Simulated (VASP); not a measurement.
# PoI2 at 3 levels of theory: results, times and hardware

The system is a crystal of composition PoI2. A run at the r²SCAN level (3 atoms, 8×8×8 k mesh) took 7.9 min in VASP, with 1 MPI rank on an Intel Xeon Platinum 8559C (Emerald Rapids). Every run below took under ten minutes.

Cell: 3 atoms, space group I4/mmm, edges of 6.199 Å, angles of 124.8°, 124.8° and 81.9°, 51.51 Å³ per atom. Single points with forces and stress, run with VASP 6.6.1. Settings: an 8×8×8 k mesh; no spin polarisation.

| Method | Basis | Gap (eV) | Pressure (GPa) | Largest force (eV/Å) | Wall time | Hardware |
| --- | --- | --- | --- | --- | --- | --- |
| LDA | PAW (I, Po_d), 500 eV | none | −2.0 | 0.140 | 2.1 min | 1 MPI rank, Intel Xeon Platinum 8488C (Sapphire Rapids) |
| PBE | PAW (I, Po_d), 500 eV | none | 0.0 | 0.009 | 2.2 min | 1 MPI rank, Intel Xeon Platinum 8488C (Sapphire Rapids) |
| r²SCAN | PAW (I, Po_d), 550 eV | none | −0.5 | 0.125 | 7.9 min | 1 MPI rank, Intel Xeon Platinum 8559C (Emerald Rapids) |

No ratio to PBE is drawn for r²SCAN, since the runs differ in hardware and settings. The time of r²SCAN includes a first step with PBE, which took 1.7 min.

Each step of the r²SCAN run was launched with `mpirun -np 1 vasp_std > vasp.out`.

Times are wall-clock times, each measured once on a host shared with other jobs, which makes it rough. Results belong to these settings; their convergence is not shown here.
